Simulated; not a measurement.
Timings for VO2: PBE and r²SCAN

The system is a crystal of composition VO2. A run at the r²SCAN level (3 atoms, 16×16×14 k mesh) needed 38 s, on 1 thread of an Intel Xeon 6975P-C (Granite Rapids).

Cell: 3 atoms, space group P4/mmm, edges of 2.822, 2.822 and 3.590 Å, angles of 90°, 9.53 Å³ per atom. Single points with forces, stress, bands on a path, DOS, Bader charges and populations, run with an electronic-structure code. Settings: a 16×16×14 k mesh; no spin polarisation. Each one ran with 1 thread of an Intel Xeon 6975P-C (Granite Rapids).

Method      Basis        Gap (eV)  Pressure (GPa)  Wall time  Notes
PBE-D3(BJ)  PAW, 420 eV  none      0.0             24 s
r²SCAN      PAW, 500 eV  none      −1.9            38 s       also fields on a grid

No cost ratio is given, since the runs differ in settings.

The r²SCAN run was launched with:
    dft run input.yaml --threads 1 --pin off --max-ram 2560MiB --backend cpu --events-out ev --progress --plain --runs-dir out

Times are wall-clock times, each measured once on a shared host, where other jobs can slow it. The times of the program are those of a development build of December 2026. Results belong to these settings; their convergence is not shown here.
